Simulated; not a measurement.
# The cost of calculations on C7H6OS

C7H6OS (SMILES C#Cc1csc(OC)c1) has 15 atoms, and is taken here as neutral and with spin multiplicity 1. A run at the CCSD(T)/def2-SVP level (160 basis functions) finished in 86 s, on 2 threads of an Intel Xeon Platinum 8259CL (Cascade Lake). Every run below took under five minutes.

Neighbour distances: C–S 1.73 to 1.76 Å, C–O 1.35 to 1.42 Å, C–C 1.23 to 1.45 Å, C–H 1.08 to 1.11 Å. Single points, run with an electronic-structure code. Hardware for each run: 2 threads of an Intel Xeon Platinum 8259CL (Cascade Lake).

| Method | Basis | Energy (hartree) | Correlation energy (hartree) | Wall time | Notes |
| --- | --- | --- | --- | --- | --- |
| MP2 | def2-TZVPP (374 functions) | −742.50639 | −1.51116 | 30 s | 13 frozen orbitals |
| CCSD(T) | def2-SVP (160 functions) | −741.79837 | −1.33130 | 86 s | 13 frozen orbitals |

No ratio is drawn from the two times, since the runs differ in settings.

Another geometry was used too. Neighbour distances: C–S 1.72 to 1.75 Å, C–O 1.34 to 1.41 Å, C–C 1.20 to 1.42 Å, C–H 1.05 to 1.10 Å. Single point, computed with an electronic-structure code. Settings: def2-SVP (160 functions); no search from other starts. r²SCAN-D4 took 3.9 s on 2 threads of an Intel Xeon Platinum 8259CL (Cascade Lake). Result: energy −743.06941 hartree, HOMO–LUMO gap 4.03 eV.

The CCSD(T)/def2-SVP run was launched with `dft run input.yaml --threads 2 --pin off --max-ram 5220MiB --events-out events.jsonl --progress --plain --runs-dir runs`.

Each time is the wall time of a single run on a host shared with other jobs, which makes it rough. The times of the program are those of a development build of December 2026. Unless noted, its times include a search for a lower state from other starts. Results belong to these settings; their convergence is not shown here.
